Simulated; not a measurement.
# Timings for Re3: PBE, RPA@PBE and more

Re3 has 3 atoms, and is taken here with a charge of −1 and with spin multiplicity 3, which need not be its ground state. A run at the RPA@PBE/def2-TZVPD level (129 basis functions) finished in 16 s, on 4 threads of an Intel Xeon at 2.5 GHz, building on an earlier run. Every run below took under five minutes.

Neighbour distances: Re–Re 2.12 to 2.44 Å. Single points, computed with an electronic-structure code. Settings: def2-TZVPD (129 functions); unrestricted; no search from other starts; core potential; started from an earlier run. Each run used 4 threads of an Intel Xeon at 2.5 GHz.

| Method | Energy (hartree) | Correlation energy (hartree) | Wall time | Notes |
| --- | --- | --- | --- | --- |
| LDA | −234.46766 | – | 6.5 s |  |
| PBE-D4 | −234.94282 | – | 17 s |  |
| r²SCAN-D4 | −234.88430 | – | 83 s |  |
| CAM-B3LYP-D4 | −234.52879 | – | 50 s |  |
| LC-ωPBE | −234.67283 | – | 62 s |  |
| r²SCAN0-D4 | −234.66102 | – | 61 s |  |
| PBE-QIDH | −234.26317 | – | 2.2 min | no frozen orbitals |
| RPA@PBE | −233.98835 | −1.84115 | 16 s | no frozen orbitals |

No ratio to PBE-D4 is drawn for the higher levels, because of a start from an earlier run. The highest filled level lies above zero in at least one run, where the extra charge is then held only by the finite basis. ⟨S²⟩ of the unrestricted determinant reaches 5.54, against 2.00 for a pure spin state.

The RPA@PBE run was launched with `dft run in.yaml --threads 4 --pin off --events-out ev --progress --plain --max-ram 3916MiB`.

Times are wall-clock times, each measured once on a shared host, where other jobs can slow it. The times of the program are those of a development build of December 2026. The results hold for the settings shown, and need not be converged.
